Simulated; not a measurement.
# How long does CCSD(T) take for C3H5NO2?

C3H5NO2 (SMILES N=C(C=O)CO) has 11 atoms, and is taken here as neutral and with spin multiplicity 1. A run at the CCSD(T)/def2-SVP level (109 basis functions) needed 27 s, on 2 threads of an Intel Xeon at 2.5 GHz (Skylake/Cascade Lake).

Neighbour distances include: C–O 1.20 to 1.39 Å, C–N 1.27 Å, C–C 1.51 Å, O–H 0.97 Å. Single points, computed with an electronic-structure code. Each run used 2 threads of an Intel Xeon at 2.5 GHz (Skylake/Cascade Lake).

| Method | Basis | Energy (hartree) | Correlation energy (hartree) | Wall time | Notes |
| --- | --- | --- | --- | --- | --- |
| MP2 | def2-TZVPP (256 functions) | −321.93406 | −1.15065 | 21 s | 6 frozen orbitals |
| CCSD(T) | def2-SVP (109 functions) | −321.39771 | −0.99509 | 27 s | 6 frozen orbitals |

No ratio is drawn from the two times, since the runs differ in settings.

Another geometry was used too. Neighbour distances include: C–O 1.20 to 1.39 Å, C–N 1.26 Å, C–C 1.50 Å, O–H 0.97 Å. Single point, computed with an electronic-structure code. Settings: def2-SVP (109 functions); no search from other starts. r²SCAN-D4 took 3.9 s on 2 threads of an Intel Xeon at 2.5 GHz (Skylake/Cascade Lake). Result: energy −322.06883 hartree, HOMO–LUMO gap 2.87 eV.

The CCSD(T)/def2-SVP run was launched with `dft run input.yaml --threads 2 --pin off --max-ram 5220MiB --events-out events.jsonl --progress --plain --runs-dir runs`.

Each time is the wall time of a single run on a shared host, where other jobs can slow it. The times of the program are those of a development build of December 2026. Unless noted, its times include a search for a lower state from other starts. Results belong to these settings; their convergence is not shown here.
